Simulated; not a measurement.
# Timings for CH7OSiTe: HF and r²SCAN

CH7OSiTe (SMILES C[Te][OH+][SiH3]) has 11 atoms, and is taken here with a charge of +1 and with spin multiplicity 1. A run at the r²SCAN-D4/def2-SVP level (107 basis functions) needed 3.6 s, on 2 threads of an Intel Xeon at 2.5 GHz (Skylake/Cascade Lake). Every run below took under ten seconds.

Neighbour distances include: Te–O 2.13 Å, C–Te 2.15 Å, Si–O 1.78 Å, Si–H 1.45 to 1.46 Å. Single points, computed with an electronic-structure code. Each one ran with 2 threads of an Intel Xeon at 2.5 GHz (Skylake/Cascade Lake).
- r²SCAN-D4 (def2-SVP, 107 functions; no search from other starts; core potential): 3.6 s; energy −674.61076 hartree
- HF (STO-3G, 53 functions): 1.2 s; energy −6947.91742 hartree

No cost ratio is given, since the runs differ in settings.

The r²SCAN-D4/def2-SVP run was launched with `dft run input.yaml --threads 2 --pin off --max-ram 4350MiB --events-out events.jsonl --progress --plain --runs-dir runs`.

Each time is the wall time of a single run on a host shared with other jobs, which makes it rough. The program was a development build of December 2026, and later builds may differ in speed. Unless noted, its times include a search for a lower state from other starts. The results hold for the settings shown, and need not be converged.
